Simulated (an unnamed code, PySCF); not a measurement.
C4H4FN: results and run times by method

C4H4FN (SMILES C=C(C#N)CF) has 10 atoms, and is taken here as neutral and with spin multiplicity 1. A TDDFT calculation at the PBE0/6-31++G** level (132 basis functions) finished in 15 s in PySCF, on 1 thread of an Intel Xeon at 2.7 GHz.

Neighbour distances: C–F 1.37 Å, C–N 1.15 Å, C–C 1.33 to 1.51 Å, C–H 1.08 to 1.10 Å. TDDFT calculations with polarisability, run with PySCF 2.14.0 (with in-house routines). Settings: density fitting. Each one ran with 1 thread of an Intel Xeon at 2.7 GHz.

Method  Basis                      Lowest singlet excitation (eV)  HOMO–LUMO gap (eV)  Wall time  Notes
KT2     cc-pVTZ (236 functions)    5.95                            4.69                46 s       3 singlets; also fields on a grid
PBE0    6-31++G** (132 functions)  6.18                            6.70                15 s       3 singlets and 5 triplets; continuum solvent, dimethylsulfoxide

No ratio is drawn from the two times, since the runs differ in settings.

Neighbour distances: C–F 1.37 Å, C–N 1.15 Å, C–C 1.33 to 1.51 Å, C–H 1.08 to 1.10 Å. Single point, computed with the unnamed code. Settings: def2-SVP (104 functions); no search from other starts. r²SCAN-D4 result: energy −308.97213 hartree.

The r²SCAN-D4/def2-SVP run was launched with:
    dft run input.yaml --threads 2 --pin off --max-ram 4350MiB --events-out events.jsonl --progress --plain --runs-dir runs

Times are wall-clock times, each measured once on a shared host, where other jobs can slow it. Results belong to these settings; their convergence is not shown here.
